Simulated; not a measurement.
# What MP2 and CCSD(T) cost for C3H7F3Si2

C3H7F3Si2 has 15 atoms, and is taken here as neutral and with spin multiplicity 1. A run at the CCSD(T)/def2-SVP level (155 basis functions) finished in 54 s, on 4 threads of an Arm Neoverse V1. Every run below took under a minute.

Neighbour distances include: Si–Si 2.64 Å, Si–C 1.90 to 1.93 Å, C–F 1.35 to 1.36 Å, C–C 1.49 Å. Single points, run with an electronic-structure code. Each run used 4 threads of an Arm Neoverse V1.

| Method | Basis | Energy (hartree) | Correlation energy (hartree) | Wall time | Notes |
| --- | --- | --- | --- | --- | --- |
| MP2 | def2-TZVPP (368 functions) | −995.56136 | −1.48317 | 12 s | 16 frozen orbitals |
| CCSD(T) | def2-SVP (155 functions) | −994.61362 | −1.24530 | 54 s | 16 frozen orbitals |

No ratio is drawn from the two times, since the runs differ in settings.

The CCSD(T)/def2-SVP run was launched with `dft run input.yaml --threads 4 --pin off --max-ram 7830MiB --events-out events.jsonl --progress --plain --runs-dir runs`.

Times are wall-clock times, each measured once on a shared host, where other jobs can slow it. The times of the program are those of a development build of December 2026. Unless noted, its times include a search for a lower state from other starts. Results belong to these settings; their convergence is not shown here.
